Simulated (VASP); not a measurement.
# Timings for AcLa: PBE and HSE06

The system is a crystal of composition AcLa. A run at the HSE06 level (2 atoms, 6×6×4 k mesh) finished in 69 min in VASP, with 1 MPI rank on an Intel Xeon.

Cell: 2 atoms, space group P-6m2, edges of 3.916, 3.916 and 6.236 Å, angles of 90°, 90° and 120°, 41.40 Å³ per atom. Single points with forces and stress, run with VASP 6.6.1. Settings: no spin polarisation. Each run used 1 MPI rank on an Intel Xeon.

| Method | Basis | k mesh | Gap (eV) | Pressure (GPa) | Wall time |
| --- | --- | --- | --- | --- | --- |
| PBE | PAW (Ac, La), 500 eV | 10×10×6 | none | 0.0 | 86 s |
| HSE06 | PAW (Ac, La), 400 eV | 6×6×4 | none | 0.9 | 69 min |

No cost ratio is given, since the runs differ in settings. The time of HSE06 includes a first step with PBE, which took 20 s.

Each step of the HSE06 run was launched with `mpirun -np 1 vasp_std > vasp.out`.

Times are wall-clock times, each measured once on a host shared with other jobs, which makes it rough. Results belong to these settings; their convergence is not shown here.
